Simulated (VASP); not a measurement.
# The cost of calculations on Pd14Ag2Te9

The system is a periodic cell of composition Pd14Ag2Te9. A run at the r²SCAN level (25 atoms, 5×5×5 k mesh) needed 7.2 min in VASP, on one NVIDIA H100 GPU and 4 MPI ranks on an AMD EPYC 7R13 (Zen 3).

Cell: 25 atoms, space group I4/m, edges of 8.665 Å, angles of 117.7°, 117.7° and 94°, 18.98 Å³ per atom. Single points with forces and stress, run with VASP 6.6.1. Settings: a 5×5×5 k mesh; no spin polarisation.
- PBE (plane waves to 500 eV with PAW (Ag, Pd, Te)): 14 min with 4 MPI ranks on an Intel Xeon Platinum 8259CL (Cascade Lake); no gap, pressure 4.7 GPa, largest force 0.019 eV/Å
- r²SCAN (plane waves to 440 eV with PAW (Ag, Pd, Te); also field gradients): 7.2 min on one NVIDIA H100 GPU and 4 MPI ranks on an AMD EPYC 7R13 (Zen 3); no gap, pressure 2.9 GPa, largest force 0.151 eV/Å

No ratio is drawn from the two times, since the runs differ in hardware and settings. The time of r²SCAN includes a first step with PBE, which took 3.3 min. A busy host probably lengthened the run of r²SCAN.

Each step of the r²SCAN run was launched with `mpirun -np 4 vasp_std > vasp.out`.

Each time is the wall time of a single run on a host shared with other jobs, which makes it rough. Other jobs may have used the GPU too. The results hold for the settings shown, and need not be converged.
